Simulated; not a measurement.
# C8H12Br2FeN4: results and run times by method

C8H12Br2FeN4 has 27 atoms, and is taken here with a charge of +1 and with spin multiplicity 6, which need not be its ground state. A run at the RPA@PBE/def2-SVP level (323 basis functions) took 11 s, on one NVIDIA H100 GPU and 2 threads of an AMD EPYC 7R13 (Zen 3), building on an earlier run. Every run below took under a minute.

Neighbour distances include: Fe–Br 2.37 Å, Fe–N 2.14 to 2.24 Å, C–N 1.17 Å, C–C 1.45 Å. Single points, computed with an electronic-structure code. Settings: unrestricted.

| Method | Basis | Energy (hartree) | Correlation energy (hartree) | Wall time | Hardware | Notes |
| --- | --- | --- | --- | --- | --- | --- |
| PBE-D4 | def2-SVP (323 functions) | −6940.19236 | – | 10 s | 1 × NVIDIA H100 + 2 threads, AMD EPYC 7R13 (Zen 3) | no search from other starts; started from an earlier run |
| r²SCAN-D4 | def2-TZVP (585 functions) | −6942.88372 | – | 9.6 s | 1 × NVIDIA H100 + 2 threads, AMD EPYC 7R13 (Zen 3) | no search from other starts; density fitting; started from an earlier run |
| HF | 6-31G (213 functions) | −6933.86594 | – | 12 s | 8 threads, Intel Xeon 6975P-C (Granite Rapids) | no search from other starts; started from an earlier run |
| B3LYP-D4 | 6-31G (213 functions) | −6942.11202 | – | 7.5 s | 8 threads, Intel Xeon 6975P-C (Granite Rapids) | no search from other starts; started from an earlier run |
| PBE0-D4 | def2-SVP (323 functions) | −6940.39853 | – | 9.5 s | 1 × NVIDIA H100 + 2 threads, AMD EPYC 7R13 (Zen 3) | no search from other starts; started from an earlier run |
| PBE0-DH | def2-SVPD (452 functions) | −6940.13234 | – | 59 s | 1 × NVIDIA H100 + 2 threads, AMD EPYC 7R13 (Zen 3) | 35 frozen orbitals; density fitting; also forces |
| MP2 | def2-SVP (323 functions) | −6936.21895 | −2.44534 | 7.0 s | 1 × NVIDIA H100 + 2 threads, AMD EPYC 7R13 (Zen 3) | 35 frozen orbitals; no search from other starts; started from an earlier run |
| RPA@PBE | def2-SVP (323 functions) | −6937.39159 | −3.89216 | 11 s | 1 × NVIDIA H100 + 2 threads, AMD EPYC 7R13 (Zen 3) | 35 frozen orbitals; no search from other starts; started from an earlier run |

No ratio to PBE-D4/def2-SVP is drawn for the higher levels, because of different hardware or settings or a start from an earlier run. A busy host probably lengthened the run of PBE-D4/def2-SVP.

The RPA@PBE/def2-SVP run was launched with `dft run in.yaml --threads 2 --pin off --events-out ev --progress --plain --max-ram 32768MiB --backend cuda --devices 0, --max-vram 18GiB`.

Times are wall-clock times, each measured once on a host shared with other jobs, which makes it rough. Other jobs may have used the GPU too. The times of the program are those of a development build of December 2026. Unless noted, its times include a search for a lower state from other starts. The results hold for the settings shown, and need not be converged.
